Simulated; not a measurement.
# C3H7F at 12 levels of theory: results, times and hardware

C3H7F has 11 atoms, and is taken here as neutral and with spin multiplicity 1. A run at the CCSD(T)/def2-TZVPP level (222 basis functions) took 81 s, on 4 threads of an Arm Neoverse V1. Every run below took under five minutes.

Neighbour distances: C–C 1.40 Å, C–H 1.08 to 1.28 Å. No bond of normal length joins C3H7 and F, which come within 1.36 Å. The geometry comes from a search for a transition state. Single points, run with an electronic-structure code. Each one ran with 4 threads of an Arm Neoverse V1.

| Method | Basis | Energy (hartree) | Correlation energy (hartree) | HOMO–LUMO gap (eV) | Wall time | Notes |
| --- | --- | --- | --- | --- | --- | --- |
| BLYP-D4 | def2-TZVPP (222 functions) | −218.31530 | – | – | 1.5 s |  |
| PBE-D4 | def2-TZVPP (222 functions) | −218.12275 | – | – | 1.4 s |  |
| B97M-V | def2-TZVPP (222 functions) | −218.33399 | – | – | 6.0 s |  |
| r²SCAN-D4 | def2-TZVPP (222 functions) | −218.25916 | – | – | 2.8 s |  |
| HF | STO-3G (27 functions) | −214.08266 | – | – | 0.10 s |  |
| B3LYP-D4 | def2-TZVPP (222 functions) | −218.39029 | – | – | 1.5 s |  |
| PBE0-D4 | def2-TZVPP (222 functions) | −218.13041 | – | 5.75 | 1.6 s |  |
| ωB97M-V | def2-TZVPP (222 functions) | −218.26602 | – | – | 5.5 s |  |
| PBE-QIDH | def2-TZVPP (222 functions) | −218.09004 | – | – | 3.5 s | 4 frozen orbitals |
| MP2 | def2-QZVPP (438 functions) | −217.95329 | −0.86788 | – | 22 s | 4 frozen orbitals |
| RPA@PBE | def2-TZVPP (222 functions) | −218.33614 | −1.31286 | – | 3.7 s | 4 frozen orbitals |
| CCSD(T) | def2-TZVPP (222 functions) | −217.94697 | −0.87168 | – | 81 s | 4 frozen orbitals |

With matching settings and hardware, PBE-QIDH/def2-TZVPP took about 2.4 times as long as PBE-D4/def2-TZVPP, RPA@PBE/def2-TZVPP about 2.6 times and CCSD(T)/def2-TZVPP about 56 times. No ratio to PBE-D4/def2-TZVPP is drawn for MP2/def2-QZVPP, since the runs differ in settings.

The CCSD(T)/def2-TZVPP run was launched with `dft run in.yaml --threads 4 --pin off --events-out ev --progress --plain --max-ram 9574MiB`.

Each time is the wall time of a single run on a shared host, where other jobs can slow it. The program was a development build of December 2026, and later builds may differ in speed. Unless noted, its times include a search for a lower state from other starts. The results hold for the settings shown, and need not be converged.
